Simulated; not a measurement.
# The cost of calculations on C47OF8

The system is a slab of composition C47OF8. A run at the HSE06 level (56 atoms, 2×2×1 k mesh) finished in 3.7 min, on 7 threads of an Arm Neoverse V2. Every run below took under ten minutes.

Starting cell: 56 atoms, edges of 5.026, 5.026 and 25.273 Å, angles of 90°. Relaxation of the atoms, run with an electronic-structure code. Further output: populations. Settings: plane waves to 420 eV with PAW; a 3×3×1 k mesh; no spin polarisation. PBEsol took 8.6 min on 7 threads of an Arm Neoverse V2. Result: gap 3.71 eV.

Cell: 56 atoms, edges of 5.026, 5.026 and 25.273 Å, angles of 90°. Its atoms' positions may differ from those above. Single point with forces, populations and analysis of states, computed with an electronic-structure code. Settings: plane waves to 420 eV with PAW; a 2×2×1 k mesh; no spin polarisation. HSE06 took 3.7 min on 7 threads of an Arm Neoverse V2. Result: gap 5.33 eV, largest force 0.582 eV/Å.

The forces show that the atoms are well away from equilibrium.

The HSE06 run was launched with `dft run in.yaml --threads 7 --pin off --max-ram 26600MiB --runs-dir r --events-out ev --progress --plain`.

Each time is the wall time of a single run on a host shared with other jobs, which makes it rough. The times of the program are those of a development build of December 2026. Gaps lie between the cell's highest filled and lowest empty level on the k mesh. Results belong to these settings; their convergence is not shown here.
